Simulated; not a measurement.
Si3H3ClF at 2 levels of theory: results, times and hardware

Si3H3ClF (SMILES F[SiH2][SiH]=[Si+]Cl) has 8 atoms, and is taken here with a charge of +1 and with spin multiplicity 1. A run at the r²SCAN-D4/def2-SVP level (101 basis functions) needed 1.2 s, on 2 threads of an Intel Xeon 6975P-C (Granite Rapids). Every run below took under ten seconds.

Neighbour distances: Si–Cl 2.00 Å, Si–Si 2.32 to 2.38 Å, Si–F 1.62 Å, Si–H 1.45 to 1.49 Å. Single points, run with an electronic-structure code. Each one ran with 2 threads of an Intel Xeon 6975P-C (Granite Rapids).

Method     Basis                     Energy (hartree)  HOMO–LUMO gap (eV)  Wall time  Notes
r²SCAN-D4  def2-SVP (101 functions)  −1429.38129       0.88                1.2 s      no search from other starts
HF         STO-3G (44 functions)     −1410.98437       –                   0.16 s

No ratio is drawn from the two times, since the runs differ in settings.

The r²SCAN-D4/def2-SVP run was launched with:
    dft run input.yaml --threads 2 --pin off --max-ram 4350MiB --events-out events.jsonl --progress --plain --runs-dir runs

Each time is the wall time of a single run on a shared host, where other jobs can slow it. The times of the program are those of a development build of December 2026. Unless noted, its times include a search for a lower state from other starts. Results belong to these settings; their convergence is not shown here.
